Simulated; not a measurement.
# The cost of calculations on C10H17O3P

C10H17O3P (SMILES O=P(O)(O)C12CC3CC(CC(C3)C1)C2) has 31 atoms, and is taken here as neutral and with spin multiplicity 1. A run at the MP2/def2-SVP level (285 basis functions) finished in 16 s, on 4 threads of an Arm Neoverse V1, building on an earlier run.

Neighbour distances include: P–O 1.51 to 1.65 Å, C–P 1.83 Å, C–C 1.54 to 1.55 Å, O–H 0.98 Å. Single points, run with an electronic-structure code. Settings: no search from other starts. Each run used 4 threads of an Arm Neoverse V1.

| Method | Basis | Energy (hartree) | Correlation energy (hartree) | HOMO–LUMO gap (eV) | Dipole (D) | Wall time | Notes |
| --- | --- | --- | --- | --- | --- | --- | --- |
| PBE-D4 | def2-TZVP (542 functions) | −957.82897 | – | 6.01 | – | 17 s | started from an earlier run |
| r²SCAN-D4 | def2-TZVP (542 functions) | −958.36484 | – | 6.87 | 1.55 | 36 s | started from an earlier run; also forces |
| HF | 6-31G (164 functions) | −953.59374 | – | 15.39 | – | 3.5 s |  |
| B3LYP-D4 | 6-31G (164 functions) | −958.18730 | – | 7.97 | – | 7.0 s |  |
| PBE0-D4 | def2-TZVP (542 functions) | −957.91591 | – | 8.21 | 1.58 | 66 s | started from an earlier run; also forces |
| PBE0-DH | def2-mTZVP (335 functions) | −957.74842 | – | – | – | 21 s | 18 frozen orbitals |
| MP2 | def2-SVP (285 functions) | −955.52257 | −2.08073 | – | – | 16 s | 18 frozen orbitals; started from an earlier run |

On like hardware and at like settings, B3LYP-D4/6-31G took about 2.0 times as long as HF/6-31G. No ratio to HF/6-31G is drawn for PBE0-D4/def2-TZVP, PBE0-DH/def2-mTZVP or MP2/def2-SVP, since the runs differ in settings.

The MP2/def2-SVP run was launched with `dft run in.yaml --threads 4 --pin off --events-out ev --progress --plain --max-ram 6963MiB`.

Each time is the wall time of a single run on a shared host, where other jobs can slow it. The program was a development build of December 2026, and later builds may differ in speed. The results hold for the settings shown, and need not be converged.
